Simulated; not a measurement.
# CH5AlMgSn at 2 levels of theory: results, times and hardware

CH5AlMgSn has 9 atoms, and is taken here as neutral and with spin multiplicity 1. A run at the r²SCAN-D4/def2-SVP level (101 basis functions) took 2.9 s, on 2 threads of an Arm Neoverse V1. Every run below took under ten seconds.

Neighbour distances include: Mg–Sn 2.76 Å, Sn–C 2.19 Å, Mg–Al 2.69 Å, Al–C 2.06 Å. Single points, computed with an electronic-structure code. Hardware for each run: 2 threads of an Arm Neoverse V1.

| Method | Basis | Energy (hartree) | Wall time | Notes |
| --- | --- | --- | --- | --- |
| r²SCAN-D4 | def2-SVP (101 functions) | −697.64555 | 2.9 s | no search from other starts; core potential |
| HF | STO-3G (55 functions) | −6439.56961 | 0.54 s |  |

No ratio is drawn from the two times, since the runs differ in settings.

The r²SCAN-D4/def2-SVP run was launched with `dft run input.yaml --threads 2 --pin off --max-ram 4350MiB --events-out events.jsonl --progress --plain --runs-dir runs`.

Each time is the wall time of a single run on a shared host, where other jobs can slow it. The times of the program are those of a development build of December 2026. Unless noted, its times include a search for a lower state from other starts. The results hold for the settings shown, and need not be converged.
